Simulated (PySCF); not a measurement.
What HCTH407 and PBE0 cost for C2H4BF3S

C2H4BF3S (SMILES BSCC(F)(F)F) has 11 atoms, and is taken here as neutral and with spin multiplicity 1. A TDDFT calculation at the PBE0/def2-SVPD level (188 basis functions) needed 41 s in PySCF, on 1 thread of an Arm Neoverse N1. Every run below took under a minute.

Neighbour distances include: C–S 1.84 Å, B–S 1.75 Å, C–F 1.34 to 1.35 Å, C–C 1.52 Å. TDDFT calculations with polarisability, computed with PySCF 2.14.0 (with in-house routines). Settings: def2-SVPD (188 functions); density fitting. Each one ran with 1 thread of an Arm Neoverse N1.

Method   Lowest singlet excitation (eV)  HOMO–LUMO gap (eV)  Wall time  Notes
HCTH407  5.80                            5.02                42 s       6 singlets and 5 triplets
PBE0     6.08                            7.04                41 s       6 singlets and 2 triplets; also fields on a grid

No ratio is drawn from the two times, since the runs differ in settings.

Each time is the wall time of a single run on a host shared with other jobs, which makes it rough. The results hold for the settings shown, and need not be converged.
